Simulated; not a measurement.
Cd6Si6P11Br at 2 levels of theory: results, times and hardware

The system is a supercell of composition Cd6Si6P11Br with a charge of +2 per cell. A run at the HSE06 level (24 atoms, 1×1×1 shifted k mesh) took 7.7 s, on one NVIDIA H100 GPU and 4 threads of an AMD EPYC 7R13 (Zen 3). Every run below took under a minute.

Cell: 24 atoms, edges of 6.595, 6.595 and 19.786 Å, angles of 129.3°, 129.3° and 74.5°, 20.91 Å³ per atom. Single point with forces, populations and analysis of states, computed with an electronic-structure code. Settings: plane waves to 420 eV with PAW; a 1×1×1 shifted k mesh; no spin polarisation; symmetry off. HSE06 took 7.7 s on one NVIDIA H100 GPU and 4 threads of an AMD EPYC 7R13 (Zen 3). Result: largest force 0.301 eV/Å.

At one k point in this cell, the results of HSE06 may be off.

Starting cell: 24 atoms, edges of 6.595, 6.595 and 19.786 Å, angles of 129.3°, 129.3° and 74.5°, 20.91 Å³ per atom. Its atoms' positions may differ from those above. Relaxation of the atoms, computed with an electronic-structure code. Further output: populations. Settings: plane waves to 420 eV with PAW; a 1×1×1 shifted k mesh; no spin polarisation; symmetry off. PBEsol took 11 s on one NVIDIA H100 GPU and 4 threads of an AMD EPYC 7R13 (Zen 3). Result: gap 1.81 eV.

The HSE06 run was launched with:
    dft run in.yaml --threads 4 --pin off --max-ram 42750MiB --runs-dir r --events-out ev --progress --plain --backend cuda --devices 0, --max-vram 37GiB

Each time is the wall time of a single run on a shared host, where other jobs can slow it. Other jobs may have used the GPU too. The program was a development build of December 2026, and later builds may differ in speed. Gaps lie between the cell's highest filled and lowest empty level on the k mesh. The 1×1×1 mesh is coarse, and a denser one would cost more. Results belong to these settings; their convergence is not shown here.
